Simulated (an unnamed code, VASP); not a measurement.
How long does r²SCAN take for Mg3SnTe4?

The system is a crystal of composition Mg3SnTe4. A relaxation of cell and atoms at the r²SCAN+rVV10 level (8 atoms, 6×6×4 k mesh) took 1.9 min in the unnamed code, on 4 threads of an Arm Neoverse V1.

Starting cell: 8 atoms, space group C2/m, edges of 7.375, 7.375 and 7.347 Å, angles of 99.7°, 99.7° and 33.6°, 27.20 Å³ per atom. Relaxation of cell and atoms, run with the unnamed code. Settings: plane waves to 500 eV with PAW; a 6×6×4 k mesh; no spin polarisation. r²SCAN+rVV10 took 1.9 min on 4 threads of an Arm Neoverse V1. Result: relaxed volume 27.58 Å³/atom, gap 0.56 eV.

Starting cell: 8 atoms, space group C2/m, edges of 7.622, 7.622 and 7.655 Å, angles of 99.4°, 99.4° and 33.7°, 30.41 Å³ per atom. Relaxation of cell and atoms, computed with VASP 6.6.1. Settings: plane waves to 600 eV with PAW (Mg, Sn_d, Te); a 6×6×4 k mesh; no spin polarisation; PBEsol. Result: relaxed volume 27.21 Å³/atom, gap 0.23 eV.

The r²SCAN+rVV10 run was launched with:
    dft run input.yaml --threads 4 --pin off --max-ram 4608MiB --backend cpu --events-out ev --progress --plain --runs-dir out

Times are wall-clock times, each measured once on a host shared with other jobs, which makes it rough. The times of the unnamed code are those of a development build of December 2026. Gaps are read on the k mesh, which can miss the band edges. Results belong to these settings; their convergence is not shown here.
